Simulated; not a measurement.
# Timings for C3H11NPSi: HF and r²SCAN

C3H11NPSi (SMILES CCC=N[SiH2][PH3+]) has 17 atoms, and is taken here with a charge of +1 and with spin multiplicity 1. A run at the r²SCAN-D4/def2-SVP level (147 basis functions) took 2.0 s, on 4 threads of an Arm Neoverse V1. Every run below took under ten seconds.

Neighbour distances include: Si–P 2.38 Å, Si–N 1.68 Å, C–N 1.27 Å, C–C 1.48 to 1.52 Å. Single points, computed with an electronic-structure code. Each run used 4 threads of an Arm Neoverse V1.

| Method | Basis | Energy (hartree) | Wall time | Notes |
| --- | --- | --- | --- | --- |
| r²SCAN-D4 | def2-SVP (147 functions) | −805.78467 | 2.0 s | no search from other starts |
| HF | STO-3G (49 functions) | −794.71566 | 0.18 s |  |

No cost ratio is given, since the runs differ in settings.

The r²SCAN-D4/def2-SVP run was launched with `dft run input.yaml --threads 4 --pin off --max-ram 7830MiB --events-out events.jsonl --progress --plain --runs-dir runs`.

Each time is the wall time of a single run on a host shared with other jobs, which makes it rough. The program was a development build of December 2026, and later builds may differ in speed. Unless noted, its times include a search for a lower state from other starts. The results hold for the settings shown, and need not be converged.
